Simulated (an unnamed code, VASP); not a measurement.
# How long does r²SCAN take for FeSnF6?

The system is a crystal of composition FeSnF6. A run at the r²SCAN+U level (8 atoms, 4×4×4 k mesh) took 3.7 min in VASP, with 1 MPI rank on an Intel Xeon Platinum 8488C (Sapphire Rapids).

Starting cell: 8 atoms, space group R-3, edges of 5.627 Å, angles of 55.3°, 14.01 Å³ per atom. Relaxation of cell and atoms, computed with the unnamed code. Further output: populations. Settings: plane waves to 420 eV with PAW; a 12×12×12 k mesh; spin-polarised; PBE-D3(BJ). Result: relaxed volume 14.15 Å³/atom, no gap, net moment 4.03 μB.

Another cell: 8 atoms, space group R-3, edges of 5.550 Å, angles of 56.3°, 13.80 Å³ per atom. Single point with forces, stress and populations, computed with VASP 6.6.1. Settings: plane waves to 520 eV with PAW (F, Fe, Sn_d); a 4×4×4 k mesh; no spin polarisation. r²SCAN+U (U = 1.6 eV on Fe) took 3.7 min with 1 MPI rank on an Intel Xeon Platinum 8488C (Sapphire Rapids). Result: gap 2.92 eV, pressure −10.5 GPa, largest force 1.579 eV/Å.

The forces show that the atoms are well away from equilibrium. The time of r²SCAN+U includes a first step with PBE, which took 50 s.

Each step of the r²SCAN+U run was launched with `mpirun -np 1 vasp_std > vasp.out`.

Times are wall-clock times, each measured once on a host shared with other jobs, which makes it rough. The unnamed code was a development build of December 2026. Gaps are read on the k mesh, which can miss the band edges. Results belong to these settings; their convergence is not shown here.
